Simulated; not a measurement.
# What HF and r²SCAN cost for C3H5Cl3

C3H5Cl3 (SMILES Cl.ClC[C-]1C[Cl+]1) has 11 atoms, and is taken here as neutral and with spin multiplicity 1. A run at the r²SCAN-D4/def2-SVP level (121 basis functions) finished in 4.2 s, on 2 threads of an Intel Xeon at 2.5 GHz (Skylake/Cascade Lake). Every run below took under ten seconds.

Neighbour distances: C–Cl 1.79 to 1.91 Å, C–C 1.48 to 1.51 Å, Cl–H 1.30 Å, C–H 1.08 to 1.10 Å. No bond of normal length joins C3H4Cl2 and HCl, which come within 2.16 Å. Single points, computed with an electronic-structure code. Each run used 2 threads of an Intel Xeon at 2.5 GHz (Skylake/Cascade Lake).

| Method | Basis | Energy (hartree) | Wall time | Notes |
| --- | --- | --- | --- | --- |
| r²SCAN-D4 | def2-SVP (121 functions) | −1497.09944 | 4.2 s | no search from other starts |
| HF | STO-3G (47 functions) | −1478.65606 | 0.79 s |  |

No ratio is drawn from the two times, since the runs differ in settings.

The r²SCAN-D4/def2-SVP run was launched with `dft run input.yaml --threads 2 --pin off --max-ram 4350MiB --events-out events.jsonl --progress --plain --runs-dir runs`.

Each time is the wall time of a single run on a host shared with other jobs, which makes it rough. The program was a development build of December 2026, and later builds may differ in speed. Unless noted, its times include a search for a lower state from other starts. Results belong to these settings; their convergence is not shown here.
